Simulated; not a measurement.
# GdAg at 3 levels of theory: results, times and hardware

The system is a crystal of composition GdAg. A run at the r²SCAN level (2 atoms, 14×14×14 k mesh) needed 39 s, on 2 threads of an Intel Xeon 6975P-C (Granite Rapids). Every run below took under a minute.

Cell: 2 atoms, space group Pm-3m, edges of 3.653 Å, angles of 90°, 24.37 Å³ per atom. Single points with stress, computed with an electronic-structure code. Settings: spin-polarised.

| Method | Basis | k mesh | Gap (eV) | Pressure (GPa) | Net moment (μB) | Wall time | Hardware | Notes |
| --- | --- | --- | --- | --- | --- | --- | --- | --- |
| LDA | PAW, 420 eV | 8×8×8 | none | −4.6 | 7.06 | 4.1 s | 2 threads, Arm Neoverse V1 | also forces |
| PBE | PAW, 420 eV | 8×8×8 | none | 1.8 | 7.13 | 4.9 s | 2 threads, Arm Neoverse V1 | also forces |
| r²SCAN | PAW, 600 eV | 14×14×14 | none | 0.0 | 7.42 | 39 s | 2 threads, Intel Xeon 6975P-C (Granite Rapids) |  |

No ratio to PBE is drawn for r²SCAN, since the runs differ in hardware and settings.

The r²SCAN run was launched with `dft run input.yaml --threads 2 --pin off --max-ram 6144MiB --backend cpu --events-out ev --progress --plain --runs-dir out`.

Each time is the wall time of a single run on a host shared with other jobs, which makes it rough. The times of the program are those of a development build of December 2026. With spin, its times can include a search for a lower state. The results hold for the settings shown, and need not be converged.
